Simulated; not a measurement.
# C5H9ClS at 2 levels of theory: results, times and hardware

C5H9ClS (SMILES C=C(Cl)CCCS) has 16 atoms, and is taken here as neutral and with spin multiplicity 1. A run at the r²SCAN-D4/def2-SVP level (151 basis functions) finished in 2.6 s, on 4 threads of an Arm Neoverse V1.

Neighbour distances include: C–Cl 1.74 Å, C–S 1.83 Å, C–C 1.32 to 1.53 Å, S–H 1.33 Å. Single points, run with an electronic-structure code. Hardware for each run: 4 threads of an Arm Neoverse V1.
- r²SCAN-D4 (def2-SVP, 151 functions; no search from other starts): 2.6 s; energy −1053.73460 hartree
- HF (STO-3G, 52 functions): 0.22 s; energy −1039.99149 hartree

No ratio is drawn from the two times, since the runs differ in settings.

The r²SCAN-D4/def2-SVP run was launched with `dft run input.yaml --threads 4 --pin off --max-ram 7830MiB --events-out events.jsonl --progress --plain --runs-dir runs`.

Times are wall-clock times, each measured once on a host shared with other jobs, which makes it rough. The times of the program are those of a development build of December 2026. Unless noted, its times include a search for a lower state from other starts. Results belong to these settings; their convergence is not shown here.
